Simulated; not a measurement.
# Timings for CH8GeSn: B2PLYP and revPBE0

CH8GeSn has 11 atoms, and is taken here with a charge of +1 and with spin multiplicity 2. A run at the revPBE0-D4/def2-TZVPP level (241 basis functions) needed 17 s, on 4 threads of an AMD EPYC 9R45 (Zen 5).

Neighbour distances include: Sn–Ge 2.60 Å, Sn–C 2.14 Å, Sn–H 1.71 Å, Ge–H 1.54 Å. Single point, run with an electronic-structure code. Settings: def2-TZVPP (241 functions); unrestricted; core potential. revPBE0-D4 took 17 s on 4 threads of an AMD EPYC 9R45 (Zen 5). Result: energy −2333.77894 hartree.

Another geometry was used too. Neighbour distances include: Sn–Ge 2.36 Å, Sn–C 2.43 Å, Sn–H 1.72 to 1.82 Å, Ge–H 1.67 to 1.72 Å. The geometry need not be a minimum. Single point, run with an electronic-structure code. Settings: STO-3G (58 functions); unrestricted. B2PLYP (28 frozen orbitals) took 0.65 s on 4 threads of an AMD EPYC 9R45 (Zen 5). Result: energy −8059.57151 hartree.

The revPBE0-D4/def2-TZVPP run was launched with `dft run in.yaml --threads 4 --pin off --events-out ev --progress --plain --max-ram 10444MiB`.

Each time is the wall time of a single run on a host shared with other jobs, which makes it rough. The times of the program are those of a development build of December 2026. Unless noted, its times include a search for a lower state from other starts. The results hold for the settings shown, and need not be converged.
